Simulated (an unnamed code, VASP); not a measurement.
How long does r²SCAN take for Zn4Ga5Al3O16?

The system is a periodic cell of composition Zn4Ga5Al3O16. A run at the r²SCAN level (56 atoms, 1×1×1 shifted k mesh) took 1.7 h in VASP, with 1 MPI rank on an Intel Xeon Platinum 8488C (Sapphire Rapids).

Cell: 56 atoms, space group Cm, edges of 8.247 Å, angles of 90°, 10.02 Å³ per atom. Single points with forces and stress, run with VASP 6.6.1. Settings: a 1×1×1 shifted k mesh; no spin polarisation; symmetry off. Hardware for each run: 1 MPI rank on an Intel Xeon Platinum 8488C (Sapphire Rapids).

Method  Basis                          Gap (eV)  Pressure (GPa)  Largest force (eV/Å)  Wall time  Notes
PBEsol  PAW (Al, Ga_d, O, Zn), 600 eV  4.09      0.4             0.080                 39 min     also fields on a grid
r²SCAN  PAW (Al, Ga_d, O, Zn), 660 eV  4.77      −0.3            0.244                 1.7 h

No ratio is drawn from the two times, since the runs differ in settings. The time of r²SCAN includes a first step with PBE, which took 25 min.

The cell is the same as above. Single point with forces, populations and analysis of states, run with the unnamed code. Settings: plane waves to 500 eV with PAW; a 1×1×1 shifted k mesh; no spin polarisation; symmetry off. r²SCAN result: gap 4.79 eV, largest force 0.173 eV/Å.

Each step of the r²SCAN (VASP) run was launched with:
    mpirun -np 1 vasp_std > vasp.out

Each time is the wall time of a single run on a host shared with other jobs, which makes it rough. The unnamed code was a development build of December 2026. Gaps are read on the k mesh, which can miss the band edges. The 1×1×1 mesh is coarse, and a denser one would cost more. Results belong to these settings; their convergence is not shown here.
